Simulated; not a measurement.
# The cost of calculations on Hg4OF6

The system is a periodic cell of composition Hg4OF6. A run at the r²SCAN level (22 atoms, 4×4×4 k mesh) needed 46 s, on 1 thread of an AMD EPYC 9R45 (Zen 5). Every run below took under five minutes.

Cell: 22 atoms, space group P6_3mc, edges of 7.746, 7.746 and 6.008 Å, angles of 90°, 90° and 120°, 14.19 Å³ per atom. Single points with forces, stress, populations and field gradients, run with an electronic-structure code. Settings: a 4×4×4 k mesh. Each run used 1 thread of an AMD EPYC 9R45 (Zen 5).

| Method | Basis | Gap (eV) | Pressure (GPa) | Largest force (eV/Å) | Wall time | Notes |
| --- | --- | --- | --- | --- | --- | --- |
| PBE+SOC | fully relativistic PAW, 420 eV | 0.08 | 5.6 | 0.028 | 4.8 min | noncollinear spin |
| r²SCAN | PAW, 500 eV | 0.63 | 0.9 | 0.073 | 46 s | no spin polarisation; also fields on a grid |

No cost ratio is given, since the runs differ in settings.

The r²SCAN run was launched with `dft run input.yaml --threads 1 --pin off --max-ram 3072MiB --backend cpu --events-out ev --progress --plain --runs-dir out`.

Each time is the wall time of a single run on a shared host, where other jobs can slow it. The times of the program are those of a development build of December 2026. With spin, its times can include a search for a lower state. Gaps are read on the k mesh, which can miss the band edges. The results hold for the settings shown, and need not be converged.
